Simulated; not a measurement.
In3P2Cl3 at 10 levels of theory: results, times and hardware

In3P2Cl3 has 8 atoms, and is taken here as neutral and with spin multiplicity 1. A run at the CCSD(T)/def2-SVP level (168 basis functions) needed 17 s, on one NVIDIA H100 GPU and 2 threads of an AMD EPYC 7R13 (Zen 3), building on an earlier run.

Neighbour distances: In–Cl 2.65 to 2.98 Å, In–P 2.88 to 3.01 Å, P–P 1.96 Å. Single points, computed with an electronic-structure code. Settings: no search from other starts.

Method        Basis                      Energy (hartree)  Correlation energy (hartree)  HOMO–LUMO gap (eV)  Dipole (D)  Wall time  Hardware                                            Notes
BLYP-D4       def2-TZVP (335 functions)  −2634.00331       –                             1.74                –           13 s       1 × NVIDIA H100 + 2 threads, AMD EPYC 7R13 (Zen 3)  core potential; started from an earlier run
PBE-D4        def2-TZVP (335 functions)  −2633.23924       –                             1.71                –           12 s       1 × NVIDIA H100 + 2 threads, AMD EPYC 7R13 (Zen 3)  core potential; started from an earlier run
r²SCAN-D4     def2-TZVP (335 functions)  −2634.15038       –                             1.89                2.05        16 s       1 × NVIDIA H100 + 2 threads, AMD EPYC 7R13 (Zen 3)  core potential; started from an earlier run; also forces
HF            STO-3G (126 functions)     −19086.41612      –                             7.25                –           8.0 s      2 threads, AMD EPYC 7R13 (Zen 3)
CAM-B3LYP-D4  def2-TZVP (335 functions)  −2634.05729       –                             4.93                –           14 s       1 × NVIDIA H100 + 2 threads, AMD EPYC 7R13 (Zen 3)  core potential; started from an earlier run
PBE0-D4       def2-TZVP (335 functions)  −2633.37235       –                             3.11                –           14 s       1 × NVIDIA H100 + 2 threads, AMD EPYC 7R13 (Zen 3)  core potential; started from an earlier run
B2PLYP        def2-TZVP (335 functions)  −2632.79886       –                             –                   –           18 s       1 × NVIDIA H100 + 2 threads, AMD EPYC 7R13 (Zen 3)  37 frozen orbitals; core potential; started from an earlier run
MP2           def2-TZVP (335 functions)  −2629.62182       −1.70325                      –                   –           17 s       1 × NVIDIA H100 + 2 threads, AMD EPYC 7R13 (Zen 3)  37 frozen orbitals; core potential; started from an earlier run
RPA@PBE       def2-TZVP (335 functions)  −2630.32949       −2.53384                      –                   –           17 s       1 × NVIDIA H100 + 2 threads, AMD EPYC 7R13 (Zen 3)  37 frozen orbitals; core potential; started from an earlier run
CCSD(T)       def2-SVP (168 functions)   −2628.18097       −0.96625                      –                   –           17 s       1 × NVIDIA H100 + 2 threads, AMD EPYC 7R13 (Zen 3)  37 frozen orbitals; core potential; started from an earlier run

No ratio to PBE-D4/def2-TZVP is drawn for the higher levels, because of different settings or a start from an earlier run. A busy host probably lengthened several of these runs.

The CCSD(T)/def2-SVP run was launched with:
    dft run in.yaml --threads 2 --pin off --events-out ev --progress --plain --max-ram 32768MiB --backend cuda --devices 0, --max-vram 18GiB

Each time is the wall time of a single run on a shared host, where other jobs can slow it. Other jobs may have used the GPU too. The program was a development build of December 2026, and later builds may differ in speed. The results hold for the settings shown, and need not be converged.
